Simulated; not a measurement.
# GeSiH4 at 2 levels of theory: results, times and hardware

GeSiH4 has 6 atoms, and is taken here as neutral and with spin multiplicity 3, which need not be its ground state. A geometry optimisation at the PBE0/def2-TZVP level (109 basis functions) took 66 s, on 1 thread of an AMD EPYC 7R43 (Zen 3). Every run below took under five minutes.

Neighbour distances at the start: Ge–Si 2.35 Å, Ge–H 1.56 to 1.57 Å, Si–H 1.47 Å. Geometry optimisation, run with an electronic-structure code. Settings: def2-TZVP (109 functions); unrestricted. PBE0 took 66 s on 1 thread of an AMD EPYC 7R43 (Zen 3). Result: energy −2368.42902 hartree, dipole 0.05 D.

Another geometry was used too. Neighbour distances: Ge–Si 2.34 Å, Ge–H 1.60 to 1.61 Å, Si–H 1.48 Å. Single point, computed with an electronic-structure code. Settings: def2-SVP (70 functions); unrestricted; no search from other starts. r²SCAN-D4 took 1.6 s on 2 threads of an Arm Neoverse V1. Result: energy −2368.36464 hartree.

The PBE0/def2-TZVP run was launched with `dft run in.yaml --threads 1 --pin off --events-out ev --progress --plain --max-ram 2176MiB`.

Times are wall-clock times, each measured once on a shared host, where other jobs can slow it. The program was a development build of December 2026, and later builds may differ in speed. Unless noted, its times include a search for a lower state from other starts. The results hold for the settings shown, and need not be converged.
